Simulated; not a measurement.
# ZnPNH2F: results and run times by method

ZnPNH2F has 6 atoms, and is taken here with a charge of +1 and with spin multiplicity 1. A run at the r²SCAN-D4/def2-SVP level (87 basis functions) needed 0.96 s, on 2 threads of an Intel Xeon Platinum 8375C (Ice Lake). Every run below took under ten seconds.

Neighbour distances: Zn–P 2.50 Å, P–N 1.50 Å, F–H 0.94 Å, N–H 1.00 Å. No bond of normal length joins HF and ZnPNH, which come within 2.40 Å. Single points, computed with an electronic-structure code. Hardware for each run: 2 threads of an Intel Xeon Platinum 8375C (Ice Lake).
- r²SCAN-D4 (def2-SVP, 87 functions; no search from other starts): 0.96 s; energy −2275.64271 hartree
- HF (STO-3G, 39 functions): 0.64 s; energy −2246.87116 hartree

No ratio is drawn from the two times, since the runs differ in settings.

The r²SCAN-D4/def2-SVP run was launched with `dft run input.yaml --threads 2 --pin off --max-ram 4350MiB --events-out events.jsonl --progress --plain --runs-dir runs`.

Times are wall-clock times, each measured once on a host shared with other jobs, which makes it rough. The times of the program are those of a development build of December 2026. Unless noted, its times include a search for a lower state from other starts. The results hold for the settings shown, and need not be converged.
